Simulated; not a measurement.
# Timings for CH3LiSe: PBE, CCSD(T) and more

CH3LiSe has 6 atoms, and is taken here as neutral and with spin multiplicity 1. A run at the CCSD(T)/def2-TZVPP level (140 basis functions) finished in 20 s, on 2 threads of an Arm Neoverse V2.

Neighbour distances: C–Se 1.80 Å, Li–C 1.87 Å, Se–H 1.53 Å, C–H 1.09 Å. Single points, computed with an electronic-structure code. Settings: def2-TZVPP (140 functions). Hardware for each run: 2 threads of an Arm Neoverse V2.

| Method | Energy (hartree) | Correlation energy (hartree) | HOMO–LUMO gap (eV) | Wall time | Notes |
| --- | --- | --- | --- | --- | --- |
| PBE-D4 | −2448.43893 | – | – | 1.4 s |  |
| r²SCAN-D4 | −2448.83078 | – | – | 2.9 s |  |
| B3LYP-D4 | −2448.92350 | – | – | 2.2 s |  |
| PBE0-D4 | −2448.51859 | – | 3.23 | 1.7 s |  |
| ωB97M-V | −2448.69457 | – | – | 7.0 s |  |
| CCSD(T) | −2447.32891 | −0.55834 | – | 20 s | 10 frozen orbitals |

On like hardware and at like settings, r²SCAN-D4 took about 2.2 times as long as PBE-D4, ωB97M-V about 5.2 times and CCSD(T) about 14 times.

The CCSD(T) run was launched with `dft run in.yaml --threads 2 --pin off --events-out ev --progress --plain --max-ram 4352MiB`.

Times are wall-clock times, each measured once on a host shared with other jobs, which makes it rough. The program was a development build of December 2026, and later builds may differ in speed. Unless noted, its times include a search for a lower state from other starts. Results belong to these settings; their convergence is not shown here.
